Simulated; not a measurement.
# Ga48N47F at 2 levels of theory: results, times and hardware

The system is a supercell of composition Ga48N47F with a charge of +1 per cell. A run at the HSE06 level (96 atoms, 1×1×1 shifted k mesh) finished in 2.3 min, on one NVIDIA H100 GPU and 4 threads of an AMD EPYC 7R13 (Zen 3).

Cell: 96 atoms, edges of 9.548, 11.025 and 10.371 Å, angles of 90°, 11.37 Å³ per atom. Single points with forces, populations and analysis of states, run with an electronic-structure code. Settings: a 1×1×1 shifted k mesh; spin-polarised; symmetry off. Each run used one NVIDIA H100 GPU and 4 threads of an AMD EPYC 7R13 (Zen 3).
- r²SCAN (plane waves to 500 eV with PAW): 16 s; gap 0.28 eV, largest force 0.187 eV/Å, net moment 1.00 μB
- HSE06 (plane waves to 420 eV with PAW; also fields on a grid): 2.3 min; gap 0.72 eV, largest force 0.350 eV/Å, net moment 1.00 μB

No cost ratio is given, since the runs differ in settings. At one k point in this cell, the results of HSE06 may be off.

The HSE06 run was launched with `dft run in.yaml --threads 4 --pin off --max-ram 61750MiB --runs-dir r --events-out ev --progress --plain --backend cuda --devices 0, --max-vram 37GiB`.

Times are wall-clock times, each measured once on a shared host, where other jobs can slow it. Other jobs may have used the GPU too. The times of the program are those of a development build of December 2026. With spin, its times can include a search for a lower state. Gaps lie between the cell's highest filled and lowest empty level on the k mesh. The results hold for the settings shown, and need not be converged.
